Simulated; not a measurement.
# Ta3B3: results and run times by method

Ta3B3 has 6 atoms, and is taken here with a charge of −1 and with spin multiplicity 2. A run at the PBE0-D4/def2-TZVPD level (240 basis functions) needed 36 s, on 4 threads of an Arm Neoverse V2.

Neighbour distances: Ta–Ta 2.30 to 4.14 Å, Ta–B 2.04 to 2.32 Å, B–B 1.53 to 1.62 Å. Single points, run with an electronic-structure code. Settings: def2-TZVPD (240 functions); unrestricted; no search from other starts; core potential. Hardware for each run: 4 threads of an Arm Neoverse V2.

| Method | Energy (hartree) | Wall time | Notes |
| --- | --- | --- | --- |
| PBE-D4 | −245.41791 | 19 s | started from an earlier run |
| r²SCAN-D4 | −245.43101 | 1.8 min | started from an earlier run |
| PBE0-D4 | −245.24598 | 36 s |  |

No ratio to PBE-D4 is drawn for r²SCAN-D4 or PBE0-D4, because of different settings or a start from an earlier run. ⟨S²⟩ of the unrestricted determinant reaches 1.52, against 0.75 for a pure spin state.

The PBE0-D4 run was launched with `dft run in.yaml --threads 4 --pin off --events-out ev --progress --plain --max-ram 8704MiB`.

Times are wall-clock times, each measured once on a host shared with other jobs, which makes it rough. The times of the program are those of a development build of December 2026. The results hold for the settings shown, and need not be converged.
